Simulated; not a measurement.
# What r²SCAN and CCSD(T) cost for GeSi4H12

GeSi4H12 (SMILES [SiH3][SiH]([SiH3])[SiH2][GeH3]) has 17 atoms, and is taken here as neutral and with spin multiplicity 1. A run at the CCSD(T)/def2-SVP level (164 basis functions) finished in 1.9 min, on 2 threads of an Intel Xeon at 2.5 GHz (Skylake/Cascade Lake).

Neighbour distances: Ge–Si 2.38 Å, Si–Si 2.34 Å, Ge–H 1.54 Å, Si–H 1.50 Å. Single points, computed with an electronic-structure code. Each one ran with 2 threads of an Intel Xeon at 2.5 GHz (Skylake/Cascade Lake).

| Method | Basis | Energy (hartree) | Correlation energy (hartree) | Wall time | Notes |
| --- | --- | --- | --- | --- | --- |
| MP2 | def2-TZVPP (384 functions) | −3238.89342 | −0.77751 | 67 s | 29 frozen orbitals |
| CCSD(T) | def2-SVP (164 functions) | −3238.20689 | −0.76340 | 1.9 min | 29 frozen orbitals |

No ratio is drawn from the two times, since the runs differ in settings.

Another geometry was used too. Neighbour distances: Ge–Si 2.34 Å, Si–Si 2.33 to 2.34 Å, Ge–H 1.50 Å, Si–H 1.46 to 1.48 Å. Single point, computed with an electronic-structure code. Settings: def2-SVP (164 functions); no search from other starts. r²SCAN-D4 took 8.7 s on 2 threads of an Intel Xeon at 2.5 GHz (Skylake/Cascade Lake). Result: energy −3241.43436 hartree, HOMO–LUMO gap 6.32 eV.

The CCSD(T)/def2-SVP run was launched with `dft run input.yaml --threads 2 --pin off --max-ram 5220MiB --events-out events.jsonl --progress --plain --runs-dir runs`.

Each time is the wall time of a single run on a host shared with other jobs, which makes it rough. The program was a development build of December 2026, and later builds may differ in speed. Unless noted, its times include a search for a lower state from other starts. The results hold for the settings shown, and need not be converged.
